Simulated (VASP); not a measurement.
# Li2ULuS4 at 2 levels of theory: results, times and hardware

The system is a crystal of composition Li2ULuS4. A run at the r²SCAN-D4+U level (8 atoms, 6×6×6 k mesh) took 98 min in VASP, with 4 MPI ranks on an AMD EPYC 7R13 (Zen 3).

Cell: 8 atoms, space group I-4m2, edges of 7.029 Å, angles of 133.4°, 133.4° and 68°, 22.50 Å³ per atom. Single point with forces, stress and populations, run with VASP 6.6.1. Settings: plane waves to 750 eV with PAW (Li_sv, Lu, S, U); a 6×6×6 k mesh; spin-polarised. RPBE+U (U = 4 eV on U) took 11 min with 4 MPI ranks on an Intel Xeon Platinum 8375C (Ice Lake). Result: gap 1.11 eV, pressure 0.0 GPa, largest force 0.022 eV/Å, net moment 3.00 μB.

Another cell: 8 atoms, space group I-4m2, edges of 6.827 Å, angles of 132.7°, 132.7° and 69.2°, 21.10 Å³ per atom. Single point with forces, stress and populations, computed with VASP 6.6.1. Settings: plane waves to 830 eV with PAW (Li_sv, Lu, S, U); a 6×6×6 k mesh; spin-polarised. r²SCAN-D4+U (U = 2 eV on U) took 98 min with 4 MPI ranks on an AMD EPYC 7R13 (Zen 3). Result: gap 0.06 eV, pressure −0.5 GPa, largest force 0.169 eV/Å, net moment 3.00 μB.

The time of r²SCAN-D4+U includes a first step with PBE, which took 38 min. A busy host probably lengthened the run of r²SCAN-D4+U.

Each step of the r²SCAN-D4+U run was launched with `mpirun -np 4 vasp_std > vasp.out`.

Times are wall-clock times, each measured once on a shared host, where other jobs can slow it. Gaps are read on the k mesh, which can miss the band edges. Some runs may not have reached the lowest state. The results hold for the settings shown, and need not be converged.
